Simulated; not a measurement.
The cost of calculations on InSn9

InSn9 has 10 atoms, and is taken here with a charge of +1 and with spin multiplicity 1. A run at the RPA@PBE/def2-SVP level (260 basis functions) took 42 s, on 4 threads of an Arm Neoverse V2, building on an earlier run. Every run below took under a minute.

Neighbour distances: Sn–Sn 2.92 to 3.33 Å, In–Sn 3.20 to 3.39 Å. Single points, computed with an electronic-structure code. Settings: def2-SVP (260 functions); no search from other starts; core potential; started from an earlier run. Hardware for each run: 4 threads of an Arm Neoverse V2.

Method     Energy (hartree)  Correlation energy (hartree)  HOMO–LUMO gap (eV)  Wall time  Notes
PBE-D4     −2119.13501       –                             1.38                11 s
r²SCAN-D4  −2119.86641       –                             1.50                26 s
PBE0-D4    −2119.16818       –                             2.42                41 s       also forces
MP2        −2110.55886       −1.12871                      –                   33 s       40 frozen orbitals
RPA@PBE    −2110.92581       −1.61570                      –                   42 s       40 frozen orbitals

No ratio to PBE-D4 is drawn for the higher levels, because of different settings or a start from an earlier run.

The RPA@PBE run was launched with:
    dft run in.yaml --threads 4 --pin off --events-out ev --progress --plain --max-ram 6963MiB

Times are wall-clock times, each measured once on a shared host, where other jobs can slow it. The program was a development build of December 2026, and later builds may differ in speed. Results belong to these settings; their convergence is not shown here.
